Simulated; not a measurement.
# How long does HSE06 take for Si16C15S?

The system is a supercell of composition Si16C15S with a charge of +2 per cell. A run at the HSE06 level (32 atoms, 1×1×1 shifted k mesh) needed 11 s, on one NVIDIA H100 GPU and 2 threads of an AMD EPYC 7R13 (Zen 3), building on an earlier run. Every run below took under a minute.

Cell: 32 atoms, edges of 7.586 Å, angles of 109.5°, 10.50 Å³ per atom. Single points with forces, run with an electronic-structure code. Settings: a 1×1×1 shifted k mesh; no spin polarisation. Each one ran with one NVIDIA H100 GPU and 2 threads of an AMD EPYC 7R13 (Zen 3).

| Method | Basis | Gap (eV) | Largest force (eV/Å) | Wall time | Notes |
| --- | --- | --- | --- | --- | --- |
| PBE | PAW (an earlier set), 550 eV | 3.67 | 0.004 | 8.6 s |  |
| r²SCAN | PAW (an earlier set), 500 eV | 4.11 | 0.071 | 12 s |  |
| HSE06 | PAW (an earlier set), 420 eV | – | 0.048 | 11 s | started from an earlier run; also populations and analysis of states |

No ratio to PBE is drawn for r²SCAN or HSE06, since the runs differ in settings. At one k point in this cell, the results of HSE06 may be off.

Times are wall-clock times, each measured once on a shared host, where other jobs can slow it. Other jobs may have used the GPU too. The times of the program are those of a development build of December 2026. Gaps lie between the cell's highest filled and lowest empty level on the k mesh. The 1×1×1 mesh is coarse, and a denser one would cost more. The results hold for the settings shown, and need not be converged.
